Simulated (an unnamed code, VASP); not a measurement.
# The cost of calculations on Pb

The system is a crystal of composition Pb. A relaxation of cell and atoms at the B3LYP level (1 atom, 5×5×5 k mesh) took 37 min in VASP, with 1 MPI rank on an Intel Xeon 6975P-C (Granite Rapids).

Starting cell: 1 atom, space group Im-3m, edges of 3.429 Å, angles of 109.5°, 31.03 Å³ per atom. Relaxations of cell and atoms, run with VASP 6.6.1. Settings: plane waves to 600 eV with PAW (Pb_d); no spin polarisation.

| Method | k mesh | Relaxed volume (Å³/atom) | Gap (eV) | Wall time | Hardware |
| --- | --- | --- | --- | --- | --- |
| PBE-D3(BJ) | 16×16×16 | 30.36 | none | 51 s | 1 MPI rank, Intel Xeon Platinum 8488C (Sapphire Rapids) |
| r²SCAN | 9×9×9 | 30.74 | none | 61 s | 1 MPI rank, Intel Xeon 6975P-C (Granite Rapids) |
| B3LYP | 5×5×5 | 34.31 | none | 37 min | 1 MPI rank, Intel Xeon 6975P-C (Granite Rapids) |
| HSE06 | 5×5×5 | 32.17 | none | 55 min | 1 MPI rank, Intel Xeon Platinum 8488C (Sapphire Rapids) |

No ratio to PBE-D3(BJ) is drawn for r²SCAN, B3LYP or HSE06, since the runs differ in hardware or settings. The times of B3LYP and HSE06 include a first step with PBE, which took 2.4 s and 3.3 s.

The cell is the same as at the start above. Single points with forces and stress, run with the unnamed code. Settings: no spin polarisation.

| Method | Basis | k mesh | Gap (eV) | Pressure (GPa) | Notes |
| --- | --- | --- | --- | --- | --- |
| PBE-D3(BJ) | PAW, 420 eV | 6×6×6 | none | −1.2 |  |
| r²SCAN | PAW, 500 eV | 5×5×5 | none | 1.7 | also bands on a path and fields on a grid |
| HF | PAW, 420 eV | 5×5×5 | none | 6.7 |  |
| PBEsol0 | PAW, 420 eV | 5×5×5 | none | −0.4 |  |

No ratio to PBE-D3(BJ) is drawn for r²SCAN or PBEsol0, since the runs differ in hardware and settings.

Each step of the B3LYP run was launched with `mpirun -np 1 vasp_std > vasp.out`.

Times are wall-clock times, each measured once on a shared host, where other jobs can slow it. The 5×5×5 mesh is coarse, and a denser one would cost more. The results hold for the settings shown, and need not be converged.
